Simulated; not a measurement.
# CHAlSeZn: results and run times by method

CHAlSeZn has 5 atoms, and is taken here as neutral and with spin multiplicity 1. A run at the CCSD(T)/def2-SVP level (100 basis functions) needed 46 s, on 1 thread of an Arm Neoverse N1.

Neighbour distances include: Al–Se 2.67 Å, C–Se 1.86 Å, Zn–C 2.45 Å, Al–C 2.06 Å. Single points, computed with an electronic-structure code. Each run used 1 thread of an Arm Neoverse N1.

| Method | Basis | Energy (hartree) | Correlation energy (hartree) | HOMO–LUMO gap (eV) | Dipole (D) | Wall time | Notes |
| --- | --- | --- | --- | --- | --- | --- | --- |
| PBE0 | def2-TZVPD (197 functions) | −4461.36070 | – | 2.85 | 2.01 | 33 s | also forces |
| MP2 | def2-TZVPP (199 functions) | −4459.29159 | −1.32675 | – | – | 40 s | 20 frozen orbitals |
| CCSD(T) | def2-SVP (100 functions) | −4458.10491 | −0.81165 | – | – | 46 s | 20 frozen orbitals |

No ratio to PBE0/def2-TZVPD is drawn for MP2/def2-TZVPP or CCSD(T)/def2-SVP, since the runs differ in settings.

The CCSD(T)/def2-SVP run was launched with `dft run input.yaml --threads 1 --pin off --max-ram 2610MiB --events-out events.jsonl --progress --plain --runs-dir runs`.

Each time is the wall time of a single run on a shared host, where other jobs can slow it. The program was a development build of December 2026, and later builds may differ in speed. Unless noted, its times include a search for a lower state from other starts. Results belong to these settings; their convergence is not shown here.
